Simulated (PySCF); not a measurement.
# What LDA and PBE0 cost for C5H9

C5H9 (SMILES [CH2]C(C)=CC) has 14 atoms, and is taken here as neutral and with spin multiplicity 2. A run at the PBE0-D3(BJ)/def2-TZVP level (209 basis functions) finished in 29 s in PySCF, on 1 thread of an Arm Neoverse N1.

Neighbour distances: C–C 1.39 to 1.51 Å, C–H 1.09 to 1.10 Å. Single points, run with PySCF 2.14.0 (with in-house routines). Settings: def2-TZVP (209 functions); unrestricted; density fitting. Each run used 1 thread of an Arm Neoverse N1.

| Method | Energy (hartree) | Dipole (D) | Wall time |
| --- | --- | --- | --- |
| LDA | −194.10037 | 0.48 | 29 s |
| OPBE | −195.87462 | 0.39 | 42 s |
| PBE0-D3(BJ) | −195.72359 | 0.37 | 29 s |

With matching settings and hardware, PBE0-D3(BJ) took about as long as LDA.

Times are wall-clock times, each measured once on a host shared with other jobs, which makes it rough. The results hold for the settings shown, and need not be converged.
